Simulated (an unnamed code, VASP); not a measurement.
# How long does HSE06 take for O2?

The system is a periodic cell of composition O2. A run at the HSE06 level (2 atoms, 1×1×1 k mesh) needed 14 s in the unnamed code, on 4 threads of an Intel Xeon Platinum 8259CL (Cascade Lake).

Cell: 2 atoms, edges of 10.000, 10.500 and 11.000 Å, angles of 90°. Single points with forces, stress and populations, run with the unnamed code. Settings: a 1×1×1 k mesh; spin-polarised.

| Method | Basis | Gap (eV) | Largest force (eV/Å) | Net moment (μB) | Wall time | Hardware |
| --- | --- | --- | --- | --- | --- | --- |
| PBEsol | PAW (an earlier set), 420 eV | 2.24 | 0.000 | 2.00 | 19 s | 2 threads, Intel Xeon at 2.3 GHz |
| r²SCAN | PAW (an earlier set), 500 eV | 3.40 | 0.371 | 2.00 | 4.0 min | 2 threads, Intel Xeon at 2.3 GHz |
| HSE06 | PAW (an earlier set), 420 eV | 5.26 | 1.512 | 2.00 | 14 s | 4 threads, Intel Xeon Platinum 8259CL (Cascade Lake) |

No ratio to PBEsol is drawn for r²SCAN or HSE06, since the runs differ in hardware or settings.

The cell is the same as above. Single points with forces, stress and populations, computed with VASP 6.6.1. Settings: a 1×1×1 k mesh; spin-polarised.

| Method | Basis | Gap (eV) | Largest force (eV/Å) | Net moment (μB) |
| --- | --- | --- | --- | --- |
| PBEsol | PAW (O_h), 910 eV | 2.27 | 0.140 | 2.00 |
| r²SCAN | PAW (O_h), 910 eV | 3.45 | 0.342 | 2.00 |
| HSE06 | PAW (O_h), 1000 eV | 5.30 | 1.405 | 2.00 |

From PBEsol to r²SCAN the gap goes from 2.27 to 3.45 eV.

Another structure of this composition, at the start: 2 atoms, edges of 12.000, 12.300 and 12.600 Å, angles of 90°. Relaxations of the atoms, run with the unnamed code. Settings: a 1×1×1 k mesh; spin-polarised.

| Method | Basis | Gap (eV) | Net moment (μB) | Wall time | Hardware |
| --- | --- | --- | --- | --- | --- |
| PBE | PAW (an earlier set), 420 eV | 2.28 | 2.00 | 26 s | 8 threads, Arm Neoverse N1 |
| r²SCAN | PAW (another set), 500 eV | 3.41 | 2.00 | 5.1 min | 10 threads, Intel Xeon Platinum 8259CL (Cascade Lake) |

No ratio is drawn from the two times, since the runs differ in hardware and settings.

The HSE06 (unnamed code) run was launched with `dft run input.yaml --threads 4 --pin off --max-ram 10240MiB --backend cpu --events-out ev --progress --plain --runs-dir out`.

Times are wall-clock times, each measured once on a host shared with other jobs, which makes it rough. The times of the unnamed code are those of a development build of December 2026. With spin, its times can include a search for a lower state. Gaps lie between the cell's highest filled and lowest empty level on the k mesh. Some runs may not have reached the lowest state. Results belong to these settings; their convergence is not shown here.
